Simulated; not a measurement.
# C5H5NO3: results and run times by method

C5H5NO3 (SMILES CC(=O)OC(=O)CC#N) has 14 atoms, and is taken here as neutral and with spin multiplicity 1. A run at the CCSD(T)/def2-SVP level (151 basis functions) finished in 50 s, on 4 threads of an Arm Neoverse V1.

Neighbour distances: C–O 1.19 to 1.41 Å, C–N 1.16 Å, C–C 1.46 to 1.52 Å, C–H 1.10 Å. Single points, run with an electronic-structure code. Each one ran with 4 threads of an Arm Neoverse V1.

| Method | Basis | Energy (hartree) | Correlation energy (hartree) | HOMO–LUMO gap (eV) | Dipole (D) | Wall time | Notes |
| --- | --- | --- | --- | --- | --- | --- | --- |
| PBE0 | def2-SVPD (229 functions) | −473.10863 | – | 7.28 | 6.53 | 6.3 s | also forces |
| MP2 | def2-TZVPP (349 functions) | −473.15130 | −1.66232 | – | – | 11 s | 9 frozen orbitals |
| CCSD(T) | def2-SVP (151 functions) | −472.36962 | −1.43372 | – | – | 50 s | 9 frozen orbitals |

No ratio to PBE0/def2-SVPD is drawn for MP2/def2-TZVPP or CCSD(T)/def2-SVP, since the runs differ in settings.

Another geometry was used too. Neighbour distances: C–O 1.19 to 1.39 Å, C–N 1.14 Å, C–C 1.44 to 1.52 Å, C–H 1.09 Å. Single point, computed with an electronic-structure code. Settings: def2-SVP (151 functions); no search from other starts. r²SCAN-D4 took 1.9 s on 4 threads of an Arm Neoverse V1. Result: energy −473.35263 hartree.

The CCSD(T)/def2-SVP run was launched with `dft run input.yaml --threads 4 --pin off --max-ram 7830MiB --events-out events.jsonl --progress --plain --runs-dir runs`.

Each time is the wall time of a single run on a shared host, where other jobs can slow it. The program was a development build of December 2026, and later builds may differ in speed. Unless noted, its times include a search for a lower state from other starts. The results hold for the settings shown, and need not be converged.
